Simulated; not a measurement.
# C3H3ClO2: results and run times by method

C3H3ClO2 (SMILES COC(Cl)=C=O) has 9 atoms, and is taken here as neutral and with spin multiplicity 1. A run at the r²SCAN-D4/def2-SVP level (103 basis functions) finished in 1.6 s, on 2 threads of an Intel Xeon at 2.7 GHz.

Neighbour distances: C–Cl 1.74 Å, C–O 1.17 to 1.41 Å, C–C 1.30 Å, C–H 1.09 to 1.10 Å. Single points, computed with an electronic-structure code. Each run used 2 threads of an Intel Xeon at 2.7 GHz.

| Method | Basis | Energy (hartree) | Wall time | Notes |
| --- | --- | --- | --- | --- |
| r²SCAN-D4 | def2-SVP (103 functions) | −726.17087 | 1.6 s | no search from other starts |
| HF | STO-3G (37 functions) | −716.12095 | 0.29 s |  |

No cost ratio is given, since the runs differ in settings.

The r²SCAN-D4/def2-SVP run was launched with `dft run input.yaml --threads 2 --pin off --max-ram 4350MiB --events-out events.jsonl --progress --plain --runs-dir runs`.

Times are wall-clock times, each measured once on a host shared with other jobs, which makes it rough. The program was a development build of December 2026, and later builds may differ in speed. Unless noted, its times include a search for a lower state from other starts. Results belong to these settings; their convergence is not shown here.
